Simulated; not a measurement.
# How long does HSE06 take for LuYO3?

The system is a crystal of composition LuYO3. A run at the HSE06 level (15 atoms, 4×4×2 k mesh) took 3.6 min, on one NVIDIA H100 GPU and 2 threads of an AMD EPYC 7R13 (Zen 3). Every run below took under five minutes.

Cell: 15 atoms, space group Cm, edges of 7.150, 7.150 and 8.498 Å, angles of 100°, 100° and 27.8°, 13.29 Å³ per atom. Single points with forces, stress and bands on a path, run with an electronic-structure code. Settings: no spin polarisation. Each run used one NVIDIA H100 GPU and 2 threads of an AMD EPYC 7R13 (Zen 3).

| Method | Basis | k mesh | Gap (eV) | Pressure (GPa) | Largest force (eV/Å) | Wall time | Notes |
| --- | --- | --- | --- | --- | --- | --- | --- |
| PBE | PAW, 420 eV | 8×8×4 | 3.91 | 3.4 | 0.118 | 37 s |  |
| r²SCAN | PAW, 500 eV | 8×8×4 | 4.40 | 0.0 | 0.003 | 59 s |  |
| HSE06 | PAW, 420 eV | 4×4×2 | 5.56 | 0.2 | 0.159 | 3.6 min | also fields on a grid |
| PBE0 | PAW, 420 eV | 4×4×2 | 6.31 | 0.2 | 0.156 | 4.5 min | also fields on a grid |

No ratio to PBE is drawn for r²SCAN, HSE06 or PBE0, since the runs differ in settings.

Starting cell: 15 atoms, space group Cm, edges of 7.216, 7.216 and 8.556 Å, angles of 100.2°, 100.2° and 27.7°, 13.58 Å³ per atom. Relaxation of cell and atoms, run with an electronic-structure code. Settings: plane waves to 500 eV with PAW; an 8×8×4 k mesh; no spin polarisation. r²SCAN took 56 s on one NVIDIA H100 GPU and 2 threads of an AMD EPYC 7R13 (Zen 3). Result: relaxed volume 13.29 Å³/atom, gap 4.40 eV.

Times are wall-clock times, each measured once on a shared host, where other jobs can slow it. Other jobs may have used the GPU too. The program was a development build of December 2026, and later builds may differ in speed. Gaps are read on the k mesh, which can miss the band edges. Results belong to these settings; their convergence is not shown here.
